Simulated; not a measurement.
# The cost of calculations on C3FO

C3FO (SMILES [C-2]=C1[O+]=C1F) has 5 atoms, and is taken here with a charge of −1 and with spin multiplicity 1. A run at the r²SCAN-D4/def2-SVPD level (106 basis functions) finished in 1.5 s, on 2 threads of an Arm Neoverse V1. Every run below took under ten seconds.

Neighbour distances: C–F 1.46 Å, C–O 1.39 to 1.41 Å, C–C 1.25 to 1.55 Å. Single points, run with an electronic-structure code. Each one ran with 2 threads of an Arm Neoverse V1.
- r²SCAN-D4 (def2-SVPD, 106 functions; no search from other starts): 1.5 s; energy −288.84150 hartree
- HF (STO-3G, 25 functions): 0.12 s; energy −283.71630 hartree

No ratio is drawn from the two times, since the runs differ in settings.

The r²SCAN-D4/def2-SVPD run was launched with `dft run input.yaml --threads 2 --pin off --max-ram 4350MiB --events-out events.jsonl --progress --plain --runs-dir runs`.

Times are wall-clock times, each measured once on a host shared with other jobs, which makes it rough. The program was a development build of December 2026, and later builds may differ in speed. Unless noted, its times include a search for a lower state from other starts. Results belong to these settings; their convergence is not shown here.
